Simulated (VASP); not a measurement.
# Ca2Si3N3: results and run times by method

The system is a crystal of composition Ca2Si3N3. A run at the r²SCAN level (8 atoms, 4×8×8 k mesh) took 30 min in VASP, with 1 MPI rank on an Intel Xeon (Emerald Rapids).

Cell: 8 atoms, space group Amm2, edges of 10.209, 4.875 and 4.875 Å, angles of 60.8°, 90° and 90°, 26.47 Å³ per atom. Single points with forces and stress, computed with VASP 6.6.1. Settings: a 4×8×8 k mesh; no spin polarisation.
- PBE (plane waves to 520 eV with PAW (Ca_sv, N, Si)): 4.7 min with 1 MPI rank on an Intel Xeon 6975P-C (Granite Rapids); no gap, pressure 0.1 GPa, largest force 0.031 eV/Å
- r²SCAN (plane waves to 660 eV with PAW (Ca_sv, N, Si)): 30 min with 1 MPI rank on an Intel Xeon (Emerald Rapids); no gap, pressure −0.9 GPa, largest force 0.352 eV/Å

No cost ratio is given, since the runs differ in hardware and settings. The time of r²SCAN includes a first step with PBE, which took 9.7 min.

Each step of the r²SCAN run was launched with `mpirun -np 1 vasp_std > vasp.out`.

Each time is the wall time of a single run on a shared host, where other jobs can slow it. The results hold for the settings shown, and need not be converged.
